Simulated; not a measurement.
# The cost of calculations on GaSiH

GaSiH has 3 atoms, and is taken here with a charge of +1 and with spin multiplicity 4, which need not be its ground state. A run at the CCSD(T)/def2-QZVPP level (189 basis functions) needed 45 s, on 1 thread of an Arm Neoverse V2. Every run below took under a minute.

Neighbour distances: Ga–Si 2.45 Å, Si–H 1.51 Å. Single points, computed with an electronic-structure code. Settings: def2-QZVPP (189 functions). Each run used 1 thread of an Arm Neoverse V2.

| Method | Energy (hartree) | Correlation energy (hartree) | Wall time | Notes |
| --- | --- | --- | --- | --- |
| BLYP | −2214.69528 | – | 5.5 s | unrestricted |
| PBE | −2214.17766 | – | 4.4 s | unrestricted |
| B97M-V | −2214.15961 | – | 19 s | unrestricted |
| r²SCAN | −2214.57293 | – | 11 s | unrestricted |
| HF | −2212.48026 | – | 5.5 s | unrestricted |
| B3LYP | −2214.67907 | – | 8.0 s | unrestricted |
| PBE0 | −2214.23432 | – | 7.0 s | unrestricted |
| ωB97M-V | −2214.46952 | – | 21 s | unrestricted |
| B2PLYP | −2214.07046 | – | 11 s | 19 frozen orbitals; unrestricted |
| CCSD(T) | −2212.62548 | −0.15593 | 45 s | 19 frozen orbitals; restricted open-shell |

No ratio to PBE is drawn for the higher levels, because of different settings or searches for a lower state.

The CCSD(T) run was launched with `dft run in.yaml --threads 1 --pin off --events-out ev --progress --plain --max-ram 2393MiB`.

Each time is the wall time of a single run on a shared host, where other jobs can slow it. The times of the program are those of a development build of December 2026. Unless noted, its times include a search for a lower state from other starts. Results belong to these settings; their convergence is not shown here.
